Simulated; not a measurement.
Zn7S7: results and run times by method

Zn7S7 has 14 atoms, and is taken here with a charge of +1 and with spin multiplicity 2. A run at the PBE0-D4/def2-TZVP level (595 basis functions) finished in 12 s, on one NVIDIA H100 GPU and 2 threads of an AMD EPYC 7R13 (Zen 3).

Neighbour distances: Zn–Zn 2.61 to 3.04 Å, Zn–S 2.17 to 2.56 Å. Single points, computed with an electronic-structure code. Settings: def2-TZVP (595 functions); unrestricted; no search from other starts; density fitting. Hardware for each run: one NVIDIA H100 GPU and 2 threads of an AMD EPYC 7R13 (Zen 3).

Method      Energy (hartree)  Wall time  Notes
PBE-D4      −15240.53525      7.5 s      started from an earlier run
PBE0-D4     −15240.88214      12 s
r²SCAN0-D4  −15243.00291      9.5 s      started from an earlier run

No ratio to PBE-D4 is drawn for PBE0-D4 or r²SCAN0-D4, because of different settings or a start from an earlier run.

The PBE0-D4 run was launched with:
    dft run in.yaml --threads 2 --pin off --events-out ev --progress --plain --max-ram 32768MiB --backend cuda --devices 0, --max-vram 18GiB

Times are wall-clock times, each measured once on a host shared with other jobs, which makes it rough. Other jobs may have used the GPU too. The program was a development build of December 2026, and later builds may differ in speed. The results hold for the settings shown, and need not be converged.
